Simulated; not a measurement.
The cost of calculations on CH2F

CH2F (SMILES F.[CH]) has 4 atoms, and is taken here as neutral and with spin multiplicity 2. A run at the r²SCAN-D4/def2-SVP level (38 basis functions) took 1.9 s, on 1 thread of an Intel Xeon at 2.5 GHz (Skylake/Cascade Lake).

Neighbour distances: F–H 0.94 Å, C–H 1.12 Å. No bond of normal length joins CH and HF, which come within 1.86 Å. Single points, computed with an electronic-structure code. Settings: unrestricted. Each run used 1 thread of an Intel Xeon at 2.5 GHz (Skylake/Cascade Lake).

Method     Basis                    Energy (hartree)  Wall time  Notes
r²SCAN-D4  def2-SVP (38 functions)  −138.74447        1.9 s      no search from other starts
HF         STO-3G (12 functions)    −136.36334        0.21 s

No ratio is drawn from the two times, since the runs differ in settings.

The r²SCAN-D4/def2-SVP run was launched with:
    dft run input.yaml --threads 1 --pin off --max-ram 2610MiB --events-out events.jsonl --progress --plain --runs-dir runs

Each time is the wall time of a single run on a shared host, where other jobs can slow it. The program was a development build of December 2026, and later builds may differ in speed. Unless noted, its times include a search for a lower state from other starts. The results hold for the settings shown, and need not be converged.
